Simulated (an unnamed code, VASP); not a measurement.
# TiAl16O24 at 4 levels of theory: results, times and hardware

The system is a supercell of composition TiAl16O24. A run at the HSE06 level (41 atoms, 1×1×1 shifted k mesh) finished in 11 s in the unnamed code, on 8 threads of an Intel Xeon 6975P-C (Granite Rapids).

Cell: 41 atoms, edges of 5.181, 10.361 and 10.361 Å, angles of 55.3°, 8.54 Å³ per atom. Single points with forces, run with the unnamed code. Settings: no spin polarisation. Hardware for each run: 8 threads of an Intel Xeon 6975P-C (Granite Rapids).

| Method | Basis | k mesh | Gap (eV) | Largest force (eV/Å) | Wall time |
| --- | --- | --- | --- | --- | --- |
| PBE | PAW (an earlier set), 420 eV | 2×2×2 shifted | 0.58 | 0.126 | 2.3 s |
| r²SCAN | PAW (an earlier set), 500 eV | 1×1×1 shifted | 1.00 | 0.252 | 2.2 s |
| HSE06 | PAW (an earlier set), 420 eV | 1×1×1 shifted | 2.21 | 0.303 | 11 s |

No ratio to PBE is drawn for r²SCAN or HSE06, since the runs differ in settings. At one k point in this cell, the results of HSE06 may be off.

Cell: 41 atoms, edges of 5.181, 10.361 and 10.361 Å, angles of 55.3°, 8.54 Å³ per atom. Its atoms' positions may differ from those above. Single point with forces, stress and fields on a grid, computed with VASP 6.6.1. Settings: plane waves to 520 eV with PAW (Al, O, Ti_sv); a 1×1×1 k mesh; no spin polarisation; PBE0 (PRECFOCK = Fast) on one NVIDIA H100 GPU and 1 MPI rank on an AMD EPYC 7R13 (Zen 3). Result: gap 2.92 eV, pressure 8.6 GPa, largest force 0.442 eV/Å.

The HSE06 run was launched with `dft run input.yaml --threads 8 --pin off --max-ram 18841MiB --backend cpu --events-out ev --progress --plain --runs-dir out`.

Each time is the wall time of a single run on a host shared with other jobs, which makes it rough. The times of the unnamed code are those of a development build of December 2026. Gaps lie between the cell's highest filled and lowest empty level on the k mesh. The 1×1×1 and 2×2×2 meshes are coarse, and a denser one would cost more. Results belong to these settings; their convergence is not shown here.
